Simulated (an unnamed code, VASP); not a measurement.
# What r²SCAN cost for K2AuH3

The system is a crystal of composition K2AuH3. A relaxation of cell and atoms at the r²SCAN+rVV10 level (6 atoms, 10×10×10 k mesh) took 4.0 min in the unnamed code, on 2 threads of an Arm Neoverse V2.

Starting cell: 6 atoms, space group Imm2, edges of 9.114 Å, angles of 156.3°, 159.6° and 31.5°, 17.71 Å³ per atom. Relaxation of cell and atoms, run with the unnamed code. Settings: plane waves to 500 eV with PAW; a 10×10×10 k mesh; no spin polarisation. r²SCAN+rVV10 took 4.0 min on 2 threads of an Arm Neoverse V2. Result: relaxed volume 17.66 Å³/atom, gap 1.06 eV.

The cell is the same as at the start above. Single point with forces and stress, run with VASP 6.6.1. Settings: plane waves to 520 eV with PAW (Au, H, K_sv); an 8×8×8 k mesh; no spin polarisation; PBEsol. Result: gap 0.71 eV, pressure 0.0 GPa, largest force 0.011 eV/Å.

A busy host probably lengthened the run of PBEsol.

The r²SCAN+rVV10 run was launched with `dft run input.yaml --threads 2 --pin off --max-ram 2211MiB --backend cpu --events-out ev --progress --plain --runs-dir out`.

Times are wall-clock times, each measured once on a host shared with other jobs, which makes it rough. The times of the unnamed code are those of a development build of December 2026. Gaps are read on the k mesh, which can miss the band edges. Results belong to these settings; their convergence is not shown here.
